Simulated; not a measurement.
# How long does CCSD(T) take for Si3H3ClF?

Si3H3ClF has 8 atoms, and is taken here with a charge of +1 and with spin multiplicity 1. A run at the CCSD(T)/def2-SVP level (101 basis functions) needed 3.6 s, on 2 threads of an Intel Xeon 6975P-C (Granite Rapids). Every run below took under ten seconds.

Neighbour distances: Si–Cl 2.01 Å, Si–Si 2.27 to 2.71 Å, Si–F 1.60 Å, Si–H 1.49 Å. Single points, run with an electronic-structure code. Hardware for each run: 2 threads of an Intel Xeon 6975P-C (Granite Rapids).
- MP2 (def2-TZVPP, 241 functions; 21 frozen orbitals): 5.4 s; energy −1428.10456 hartree, correlation energy −0.76230 hartree
- CCSD(T) (def2-SVP, 101 functions; 21 frozen orbitals): 3.6 s; energy −1427.38823 hartree, correlation energy −0.65543 hartree

No cost ratio is given, since the runs differ in settings.

The CCSD(T)/def2-SVP run was launched with `dft run input.yaml --threads 2 --pin off --max-ram 4350MiB --events-out events.jsonl --progress --plain --runs-dir runs`.

Each time is the wall time of a single run on a shared host, where other jobs can slow it. The program was a development build of December 2026, and later builds may differ in speed. Unless noted, its times include a search for a lower state from other starts. The results hold for the settings shown, and need not be converged.
